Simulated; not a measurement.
# Timings for BeGa47N47: r²SCAN and HSE06

The system is a supercell of composition BeGa47N47 with a charge of +2 per cell. A run at the HSE06 level (95 atoms, 1×1×1 shifted k mesh) finished in 32 s, on one NVIDIA H100 GPU and 4 threads of an AMD EPYC 7R13 (Zen 3). Every run below took under a minute.

Cell: 95 atoms, edges of 11.150, 11.150 and 10.487 Å, angles of 90°, 90° and 120°, 11.88 Å³ per atom. Single points with forces, computed with an electronic-structure code. Settings: a 1×1×1 shifted k mesh; no spin polarisation. Each run used one NVIDIA H100 GPU and 4 threads of an AMD EPYC 7R13 (Zen 3).

| Method | Basis | Gap (eV) | Largest force (eV/Å) | Wall time |
| --- | --- | --- | --- | --- |
| r²SCAN | PAW (an earlier set), 500 eV | 2.10 | 0.249 | 3.4 s |
| HSE06 | PAW (an earlier set), 420 eV | 2.85 | 0.306 | 32 s |

No ratio is drawn from the two times, since the runs differ in settings.

Each time is the wall time of a single run on a shared host, where other jobs can slow it. Other jobs may have used the GPU too. The times of the program are those of a development build of December 2026. Gaps lie between the cell's highest filled and lowest empty level on the k mesh. Results belong to these settings; their convergence is not shown here.
